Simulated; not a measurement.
# Timings for C3H5Ge: HF and r²SCAN

C3H5Ge (SMILES C#C[CH2][GeH2-]) has 9 atoms, and is taken here with a charge of −1 and with spin multiplicity 1. A run at the r²SCAN-D4/def2-SVPD level (138 basis functions) needed 4.2 s, on 2 threads of an Intel Xeon at 2.5 GHz (Skylake/Cascade Lake).

Neighbour distances: Ge–C 2.11 Å, C–C 1.20 to 1.42 Å, Ge–H 1.68 Å, C–H 1.05 to 1.10 Å. Single points, run with an electronic-structure code. Each one ran with 2 threads of an Intel Xeon at 2.5 GHz (Skylake/Cascade Lake).
- r²SCAN-D4 (def2-SVPD, 138 functions; no search from other starts): 4.2 s; energy −2193.84465 hartree
- HF (STO-3G, 38 functions): 0.59 s; energy −2166.60193 hartree

No cost ratio is given, since the runs differ in settings.

The r²SCAN-D4/def2-SVPD run was launched with `dft run input.yaml --threads 2 --pin off --max-ram 4350MiB --events-out events.jsonl --progress --plain --runs-dir runs`.

Each time is the wall time of a single run on a shared host, where other jobs can slow it. The program was a development build of December 2026, and later builds may differ in speed. Unless noted, its times include a search for a lower state from other starts. Results belong to these settings; their convergence is not shown here.
